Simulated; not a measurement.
# Timings for Al4B2: PBE, CCSD(T) and more

Al4B2 has 6 atoms, and is taken here with a charge of +1 and with spin multiplicity 2. A run at the CCSD(T)/def2-TZVPP level (230 basis functions) needed 8.0 min, on 4 threads of an Intel Xeon Platinum 8581C (Emerald Rapids), building on an earlier run. Every run below took under ten minutes.

Neighbour distances: Al–Al 2.72 Å, Al–B 2.06 to 2.14 Å, B–B 1.55 Å. Single points, run with an electronic-structure code. Settings: unrestricted; no search from other starts. Each run used 4 threads of an Intel Xeon Platinum 8581C (Emerald Rapids).

| Method | Basis | Energy (hartree) | Correlation energy (hartree) | Wall time | Notes |
| --- | --- | --- | --- | --- | --- |
| PBE-D4 | def2-TZVP (210 functions) | −1018.51291 | – | 2.8 s | started from an earlier run |
| r²SCAN-D4 | def2-TZVP (210 functions) | −1018.95461 | – | 12 s | started from an earlier run |
| PBE0-D4 | def2-TZVP (210 functions) | −1018.58220 | – | 7.0 s |  |
| CCSD(T) | def2-TZVPP (230 functions) | −1017.19734 | −0.49354 | 8.0 min | 22 frozen orbitals; started from an earlier run |

No ratio to PBE-D4/def2-TZVP is drawn for r²SCAN-D4/def2-TZVP, PBE0-D4/def2-TZVP or CCSD(T)/def2-TZVPP, because of different settings or a start from an earlier run. ⟨S²⟩ of the unrestricted determinant reaches 2.07, against 0.75 for a pure spin state. The T1 diagnostic reaches 0.094, so coupled cluster is less dependable here than usual.

The CCSD(T)/def2-TZVPP run was launched with `dft run in.yaml --threads 4 --pin off --events-out ev --progress --plain --max-ram 4787MiB`.

Each time is the wall time of a single run on a host shared with other jobs, which makes it rough. The times of the program are those of a development build of December 2026. The results hold for the settings shown, and need not be converged.
